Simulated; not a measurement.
The cost of calculations on C4H6BFO2

C4H6BFO2 (SMILES C=CC1OBOC1F) has 14 atoms, and is taken here as neutral and with spin multiplicity 1. A run at the CCSD(T)/def2-SVP level (142 basis functions) needed 37 s, on 4 threads of an Arm Neoverse V1. Every run below took under a minute.

Neighbour distances include: C–F 1.38 Å, C–O 1.40 to 1.43 Å, B–O 1.37 to 1.38 Å, C–C 1.34 to 1.56 Å. Single points, computed with an electronic-structure code. Each one ran with 4 threads of an Arm Neoverse V1.

Method   Basis                       Energy (hartree)  Correlation energy (hartree)  Wall time  Notes
MP2      def2-TZVPP (332 functions)  −430.50795        −1.44936                      9.0 s      8 frozen orbitals
CCSD(T)  def2-SVP (142 functions)    −429.79751        −1.24419                      37 s       8 frozen orbitals

No cost ratio is given, since the runs differ in settings.

Another geometry was used too. Neighbour distances include: C–F 1.38 Å, C–O 1.38 to 1.41 Å, B–O 1.35 to 1.37 Å, C–C 1.32 to 1.56 Å. Single point, computed with an electronic-structure code. Settings: def2-SVP (142 functions); no search from other starts. r²SCAN-D4 took 1.9 s on 4 threads of an Arm Neoverse V1. Result: energy −430.68912 hartree.

The CCSD(T)/def2-SVP run was launched with:
    dft run input.yaml --threads 4 --pin off --max-ram 7830MiB --events-out events.jsonl --progress --plain --runs-dir runs

Times are wall-clock times, each measured once on a host shared with other jobs, which makes it rough. The times of the program are those of a development build of December 2026. Unless noted, its times include a search for a lower state from other starts. Results belong to these settings; their convergence is not shown here.
